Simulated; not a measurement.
C4H6FNS: results and run times by method

C4H6FNS (SMILES FC1CNC(=S)C1) has 13 atoms, and is taken here as neutral and with spin multiplicity 1. A run at the CCSD(T)/def2-SVP level (132 basis functions) needed 22 s, on 4 threads of an Arm Neoverse V1. Every run below took under a minute.

Neighbour distances include: C–S 1.65 Å, C–F 1.39 Å, C–N 1.35 to 1.45 Å, C–C 1.52 to 1.53 Å. Single points, run with an electronic-structure code. Hardware for each run: 4 threads of an Arm Neoverse V1.

Method   Basis                       Energy (hartree)  Correlation energy (hartree)  Wall time  Notes
MP2      def2-TZVPP (312 functions)  −707.79273        −1.27461                      8.1 s      11 frozen orbitals
CCSD(T)  def2-SVP (132 functions)    −707.12107        −1.09984                      22 s       11 frozen orbitals

No cost ratio is given, since the runs differ in settings.

Another geometry was used too. Neighbour distances include: C–S 1.63 Å, C–F 1.38 Å, C–N 1.34 to 1.44 Å, C–C 1.51 to 1.54 Å. Single point, computed with an electronic-structure code. Settings: def2-SVP (132 functions); no search from other starts. r²SCAN-D4 took 1.9 s on 4 threads of an Arm Neoverse V1. Result: energy −708.28017 hartree.

The CCSD(T)/def2-SVP run was launched with:
    dft run input.yaml --threads 4 --pin off --max-ram 7830MiB --events-out events.jsonl --progress --plain --runs-dir runs

Times are wall-clock times, each measured once on a shared host, where other jobs can slow it. The program was a development build of December 2026, and later builds may differ in speed. Unless noted, its times include a search for a lower state from other starts. Results belong to these settings; their convergence is not shown here.
